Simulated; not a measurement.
# TiW3 at 2 levels of theory: results, times and hardware

The system is a crystal of composition TiW3. A run at the r²SCAN level (4 atoms, 12×12×12 k mesh) took 1.8 min, on 1 thread of an Arm Neoverse V1. Every run below took under five minutes.

Cell: 4 atoms, space group Fm-3m, edges of 4.489 Å, angles of 60°, 15.99 Å³ per atom. Single points with forces, stress, bands on a path, DOS, Bader charges, populations and fields on a grid, run with an electronic-structure code. Settings: a 12×12×12 k mesh; no spin polarisation. Hardware for each run: 1 thread of an Arm Neoverse V1.
- PBE (plane waves to 420 eV with PAW): 68 s; no gap, pressure 0.0 GPa
- r²SCAN (plane waves to 500 eV with PAW): 1.8 min; no gap, pressure −3.4 GPa

No ratio is drawn from the two times, since the runs differ in settings.

The r²SCAN run was launched with `dft run input.yaml --threads 1 --pin off --max-ram 2560MiB --backend cpu --events-out ev --progress --plain --runs-dir out`.

Each time is the wall time of a single run on a host shared with other jobs, which makes it rough. The times of the program are those of a development build of December 2026. Results belong to these settings; their convergence is not shown here.
